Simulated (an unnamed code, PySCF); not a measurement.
# How long does B3LYP take for CH8BNO?

CH8BNO (SMILES CO[BH2-][NH3+]) has 12 atoms, and is taken here as neutral and with spin multiplicity 1. An NMR calculation at the B3LYP/pcSseg-2 level (256 basis functions) finished in 20 s in PySCF, on 1 thread of an Arm Neoverse V2.

Neighbour distances include: C–O 1.39 Å, B–O 1.42 Å, B–N 1.69 Å, N–H 1.02 Å. NMR calculations, run with PySCF 2.14.0 (with in-house routines). Settings: pcSseg-2 (256 functions); density fitting. Each run used 1 thread of an Arm Neoverse V2.
- KT2: 28 s; mean C shielding 122.9 ppm, mean H shielding 28.11 ppm, HOMO–LUMO gap 4.57 eV
- PBE: 28 s; mean C shielding 118.5 ppm, mean H shielding 28.10 ppm, HOMO–LUMO gap 4.38 eV
- B3LYP: 20 s; mean C shielding 119.7 ppm, mean H shielding 28.39 ppm, HOMO–LUMO gap 6.09 eV
- PBE0: 17 s; mean C shielding 125.3 ppm, mean H shielding 28.27 ppm, HOMO–LUMO gap 6.66 eV
- mPW1PW91: 17 s; mean C shielding 124.7 ppm, mean H shielding 28.34 ppm, HOMO–LUMO gap 6.68 eV

At the same numerical settings on the same kind of machine, B3LYP took about 0.71 times as long as PBE. A ratio under one can come from fewer iterations or a quieter host. No ratio to PBE is drawn for PBE0 or mPW1PW91, because of possibly different loads on the hosts.

Another geometry was used too. Neighbour distances include: C–O 1.39 Å, B–O 1.47 Å, B–N 1.65 Å, N–H 1.01 Å. Single point, run with the unnamed code. Settings: def2-SVP (96 functions); no search from other starts. r²SCAN-D4 result: energy −197.51009 hartree.

The r²SCAN-D4/def2-SVP run was launched with `dft run input.yaml --threads 2 --pin off --max-ram 4350MiB --events-out events.jsonl --progress --plain --runs-dir runs`.

Times are wall-clock times, each measured once on a shared host, where other jobs can slow it. The unnamed code was a development build of December 2026. The results hold for the settings shown, and need not be converged.
